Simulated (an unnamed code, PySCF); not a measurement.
# What r²SCAN cost for C2H6F3GeN

C2H6F3GeN (SMILES N[CH2][GeH2][C](F)(F)F) has 13 atoms, and is taken here as neutral and with spin multiplicity 1.

Neighbour distances include: Ge–C 2.01 to 2.04 Å, C–F 1.34 to 1.35 Å, C–N 1.44 Å, Ge–H 1.51 Å. Single points, run with the unnamed code. Each run used 2 threads of an Intel Xeon at 2.7 GHz.

| Method | Basis | Energy (hartree) | Wall time | Notes |
| --- | --- | --- | --- | --- |
| r²SCAN-D4 | def2-SVP (146 functions) | −2510.29570 | 2.9 s | no search from other starts |
| HF | STO-3G (54 functions) | −2477.92187 | 0.49 s |  |

No cost ratio is given, since the runs differ in settings.

Neighbour distances include: Ge–C 2.01 to 2.04 Å, C–F 1.34 to 1.35 Å, C–N 1.44 Å, Ge–H 1.51 Å. TDDFT calculation with polarisability and fields on a grid, run with PySCF 2.14.0 (with in-house routines). Settings: def2-SVPD (215 functions); density fitting; PBE0 (6 singlets and 2 triplets). Result: lowest singlet excitation 5.77 eV, HOMO–LUMO gap 7.03 eV.

The r²SCAN-D4/def2-SVP run was launched with `dft run input.yaml --threads 2 --pin off --max-ram 5220MiB --events-out events.jsonl --progress --plain --runs-dir runs`.

Times are wall-clock times, each measured once on a shared host, where other jobs can slow it. The unnamed code was a development build of December 2026, and later builds may differ in speed. Unless noted, its times include a search for a lower state from other starts. The results hold for the settings shown, and need not be converged.
